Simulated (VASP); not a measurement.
# How long does r²SCAN take for Li2PrO3?

The system is a crystal of composition Li2PrO3. A run at the r²SCAN+U level (6 atoms, 5×5×5 k mesh) finished in 37 min in VASP, with 1 MPI rank on an Intel Xeon Platinum 8375C (Ice Lake).

Cell: 6 atoms, space group Cmmm, edges of 5.279, 5.279 and 3.494 Å, angles of 90°, 90° and 130.1°, 12.41 Å³ per atom. Single points with forces and stress, computed with VASP 6.6.1. Settings: a 5×5×5 k mesh.

| Method | Basis | Gap (eV) | Pressure (GPa) | Largest force (eV/Å) | Net moment (μB) | Wall time | Hardware | Notes |
| --- | --- | --- | --- | --- | --- | --- | --- | --- |
| PBEsol+U | PAW (Li_sv, O, Pr), 750 eV | none | −0.4 | 0.220 | – | 7.9 min | 1 MPI rank, Intel Xeon Platinum 8259CL (Cascade Lake) | U = 6 eV on Pr; no spin polarisation |
| r²SCAN+U | PAW (Li_sv, O, Pr), 830 eV | 2.17 | 1.1 | 0.365 | 1.00 | 37 min | 1 MPI rank, Intel Xeon Platinum 8375C (Ice Lake) | U = 3 eV on Pr; spin-polarised; also populations |

No ratio is drawn from the two times, since the runs differ in hardware and settings. The time of r²SCAN+U includes a first step with PBE, which took 16 min.

Each step of the r²SCAN+U run was launched with `mpirun -np 1 vasp_std > vasp.out`.

Times are wall-clock times, each measured once on a shared host, where other jobs can slow it. Gaps are read on the k mesh, which can miss the band edges. Some runs may not have reached the lowest state. The results hold for the settings shown, and need not be converged.
